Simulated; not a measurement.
# What PBE and HSE06 cost for W32S65

The system is a supercell of composition W32S65 with a charge of +1 per cell. A run at the HSE06 level (97 atoms, 1×1×1 shifted k mesh) finished in 1.7 min, on one NVIDIA H100 GPU and 4 threads of an AMD EPYC 7R13 (Zen 3), building on an earlier run.

Cell: 97 atoms, edges of 12.508, 12.508 and 12.165 Å, angles of 90°, 90° and 120°, 16.99 Å³ per atom. Single points with forces, run with an electronic-structure code. Settings: spin-polarised; total moment held. Hardware for each run: one NVIDIA H100 GPU and 4 threads of an AMD EPYC 7R13 (Zen 3).

| Method | Basis | k mesh | Gap (eV) | Largest force (eV/Å) | Net moment (μB) | Wall time | Notes |
| --- | --- | --- | --- | --- | --- | --- | --- |
| PBE | PAW (an earlier set), 420 eV | 2×2×2 shifted | 0.21 | 0.080 | 1.00 | 38 s | started from an earlier run; also populations, field gradients and analysis of states |
| r²SCAN | PAW (an earlier set), 500 eV | 1×1×1 shifted | 0.49 | 0.495 | 1.00 | 7.8 s |  |
| HSE06 | PAW (an earlier set), 420 eV | 1×1×1 shifted | – | 0.730 | – | 1.7 min | started from an earlier run; also populations, field gradients and analysis of states |

No ratio to PBE is drawn for r²SCAN or HSE06, since the runs differ in settings. At one k point in this cell, the results of HSE06 may be off.

Each time is the wall time of a single run on a shared host, where other jobs can slow it. Other jobs may have used the GPU too. The program was a development build of December 2026, and later builds may differ in speed. With spin, its times can include a search for a lower state. Gaps lie between the cell's highest filled and lowest empty level on the k mesh. Results belong to these settings; their convergence is not shown here.
